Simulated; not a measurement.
How long does CCSD(T) take for Al2H3OF?

Al2H3OF has 7 atoms, and is taken here as neutral and with spin multiplicity 1. A run at the CCSD(T)/def2-TZVPP level (188 basis functions) needed 92 s, on 2 threads of an AMD EPYC 7571. Every run below took under five minutes.

Neighbour distances include: Al–Al 2.49 Å, Al–F 1.86 to 1.89 Å, Al–O 1.70 Å, Al–H 1.58 to 1.60 Å. Single points, computed with an electronic-structure code. Settings: def2-TZVPP (188 functions). Each one ran with 2 threads of an AMD EPYC 7571.

Method     Energy (hartree)  Correlation energy (hartree)  HOMO–LUMO gap (eV)  Wall time  Notes
PBE-D4     −661.47777        –                             –                   4.5 s
r²SCAN-D4  −661.79438        –                             –                   14 s
B3LYP-D4   −661.98335        –                             –                   6.5 s
PBE0-D4    −661.52058        –                             4.52                8.5 s
ωB97M-V    −661.84447        –                             –                   24 s
CCSD(T)    −660.77762        −0.69681                      –                   92 s       12 frozen orbitals

With matching settings and hardware, r²SCAN-D4 took about 3.0 times as long as PBE-D4, ωB97M-V about 5.4 times and CCSD(T) about 21 times.

The CCSD(T) run was launched with:
    dft run in.yaml --threads 2 --pin off --events-out ev --progress --plain --max-ram 4352MiB

Times are wall-clock times, each measured once on a host shared with other jobs, which makes it rough. The times of the program are those of a development build of December 2026. Unless noted, its times include a search for a lower state from other starts. The results hold for the settings shown, and need not be converged.
